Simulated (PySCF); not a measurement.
C5H8OSi: results and run times by method

C5H8OSi (SMILES CC#CC=CO[SiH3]) has 15 atoms, and is taken here as neutral and with spin multiplicity 1. An NMR calculation at the PBE0/pcSseg-1 level (166 basis functions) needed 19 s in PySCF, on 1 thread of an Arm Neoverse V1.

Neighbour distances include: Si–O 1.63 Å, C–O 1.34 Å, C–C 1.20 to 1.44 Å, Si–H 1.46 Å. NMR calculations with field gradients, run with PySCF 2.14.0 (with in-house routines). Settings: pcSseg-1 (166 functions); density fitting. Each run used 1 thread of an Arm Neoverse V1.

Method  Mean C shielding (ppm)  Mean H shielding (ppm)  HOMO–LUMO gap (eV)  Wall time  Notes
BLYP    92.0                    27.57                   3.95                32 s       also a triplet excitation
PBE0    99.6                    27.50                   5.94                19 s

No ratio is drawn from the two times, since the runs differ in settings.

Times are wall-clock times, each measured once on a host shared with other jobs, which makes it rough. Results belong to these settings; their convergence is not shown here.
